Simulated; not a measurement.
# CH5GeN: results and run times by method

CH5GeN has 8 atoms, and is taken here as neutral and with spin multiplicity 1. A run at the CCSD(T)/def2-TZVPP level (180 basis functions) finished in 68 s, on 2 threads of an Arm Neoverse V1. Every run below took under five minutes.

Neighbour distances include: Ge–C 1.85 Å, C–N 1.49 Å, Ge–H 1.65 Å, N–H 1.02 to 1.03 Å. Single points, computed with an electronic-structure code. Settings: def2-TZVPP (180 functions). Hardware for each run: 2 threads of an Arm Neoverse V1.

| Method | Energy (hartree) | Correlation energy (hartree) | HOMO–LUMO gap (eV) | Wall time | Notes |
| --- | --- | --- | --- | --- | --- |
| PBE-D4 | −2172.38493 | – | – | 2.1 s |  |
| r²SCAN-D4 | −2172.74766 | – | – | 5.0 s |  |
| B3LYP-D4 | −2172.87606 | – | – | 3.1 s |  |
| PBE0-D4 | −2172.44165 | – | 5.26 | 3.1 s |  |
| ωB97M-V | −2172.64815 | – | – | 10 s |  |
| CCSD(T) | −2171.21846 | −0.69329 | – | 68 s | 11 frozen orbitals |

With matching settings and hardware, r²SCAN-D4 took about 2.3 times as long as PBE-D4, ωB97M-V about 4.7 times and CCSD(T) about 32 times.

The CCSD(T) run was launched with `dft run in.yaml --threads 2 --pin off --events-out ev --progress --plain --max-ram 4352MiB`.

Times are wall-clock times, each measured once on a shared host, where other jobs can slow it. The times of the program are those of a development build of December 2026. Unless noted, its times include a search for a lower state from other starts. Results belong to these settings; their convergence is not shown here.
